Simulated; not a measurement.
# How long does CCSD(T) take for CH4NNaSi?

CH4NNaSi has 8 atoms, and is taken here as neutral and with spin multiplicity 1. A run at the CCSD(T)/def2-TZVPP level (192 basis functions) finished in 74 s, on 2 threads of an Arm Neoverse V2. Every run below took under five minutes.

Neighbour distances include: Na–Si 2.66 Å, Si–C 1.75 Å, Na–N 2.35 Å, Na–C 2.84 Å. Single points, run with an electronic-structure code. Settings: def2-TZVPP (192 functions). Each one ran with 2 threads of an Arm Neoverse V2.
- PBE-D4: 2.6 s; energy −546.67595 hartree
- r²SCAN-D4: 5.5 s; energy −546.94061 hartree
- B3LYP-D4: 3.1 s; energy −547.10072 hartree
- PBE0-D4: 3.3 s; energy −546.72060 hartree, HOMO–LUMO gap 3.92 eV
- ωB97M-V: 12 s; energy −546.97387 hartree
- CCSD(T) (8 frozen orbitals): 74 s; energy −546.16106 hartree, correlation energy −0.74023 hartree

With matching settings and hardware, r²SCAN-D4 took about 2.1 times as long as PBE-D4, ωB97M-V about 4.4 times and CCSD(T) about 28 times.

The CCSD(T) run was launched with `dft run in.yaml --threads 2 --pin off --events-out ev --progress --plain --max-ram 4352MiB`.

Each time is the wall time of a single run on a shared host, where other jobs can slow it. The times of the program are those of a development build of December 2026. Unless noted, its times include a search for a lower state from other starts. Results belong to these settings; their convergence is not shown here.
